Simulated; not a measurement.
# C2H6CdS at 11 levels of theory: results, times and hardware

C2H6CdS (SMILES C[S][Cd][CH3]) has 10 atoms, and is taken here as neutral and with spin multiplicity 1. A run at the CCSD(T)/def2-TZVPP level (244 basis functions) finished in 4.4 min, on 4 threads of an Arm Neoverse V2.

Neighbour distances: Cd–S 2.35 Å, Cd–C 2.11 Å, C–S 1.82 Å, C–H 1.09 Å. Single points, run with an electronic-structure code. Settings: core potential. Each one ran with 4 threads of an Arm Neoverse V2.

| Method | Basis | Energy (hartree) | Correlation energy (hartree) | HOMO–LUMO gap (eV) | Dipole (D) | Wall time | Notes |
| --- | --- | --- | --- | --- | --- | --- | --- |
| LDA | def2-TZVPP (244 functions) | −643.41001 | – | 3.73 | – | 1.2 s |  |
| BLYP-D4 | def2-TZVPP (244 functions) | −645.76372 | – | 3.70 | – | 1.9 s |  |
| B97M-V | def2-TZVPP (244 functions) | −645.73459 | – | 4.12 | – | 9.0 s |  |
| r²SCAN-D4 | def2-TZVPP (244 functions) | −645.82254 | – | 4.32 | 2.00 | 4.8 s | also forces |
| HSE06-D4 | def2-TZVPP (244 functions) | −645.58733 | – | 4.93 | – | 3.1 s |  |
| PBE0-D4 | def2-TZVPP (244 functions) | −645.60127 | – | 5.69 | – | 2.8 s |  |
| r²SCANh-D4 | def2-TZVPP (244 functions) | −645.80249 | – | 5.00 | – | 4.9 s |  |
| PBE-QIDH | def2-TZVPP (244 functions) | −645.45376 | – | – | – | 5.5 s | 7 frozen orbitals |
| MP2 | def2-QZVPP (452 functions) | −645.07728 | −1.38308 | – | – | 16 s | 7 frozen orbitals |
| RPA@PBE | def2-TZVPP (244 functions) | −645.49032 | −1.86841 | – | – | 5.0 s | 7 frozen orbitals |
| CCSD(T) | def2-TZVPP (244 functions) | −644.98689 | −1.31089 | – | – | 4.4 min | 7 frozen orbitals |

At the same numerical settings on the same kind of machine, PBE-QIDH/def2-TZVPP took about 4.6 times as long as LDA/def2-TZVPP, RPA@PBE/def2-TZVPP about 4.2 times and CCSD(T)/def2-TZVPP about 220 times. No ratio to LDA/def2-TZVPP is drawn for r²SCAN-D4/def2-TZVPP or MP2/def2-QZVPP, since the runs differ in settings.

The CCSD(T)/def2-TZVPP run was launched with `dft run in.yaml --threads 4 --pin off --events-out ev --progress --plain --max-ram 10444MiB`.

Times are wall-clock times, each measured once on a shared host, where other jobs can slow it. The times of the program are those of a development build of December 2026. Unless noted, its times include a search for a lower state from other starts. Results belong to these settings; their convergence is not shown here.
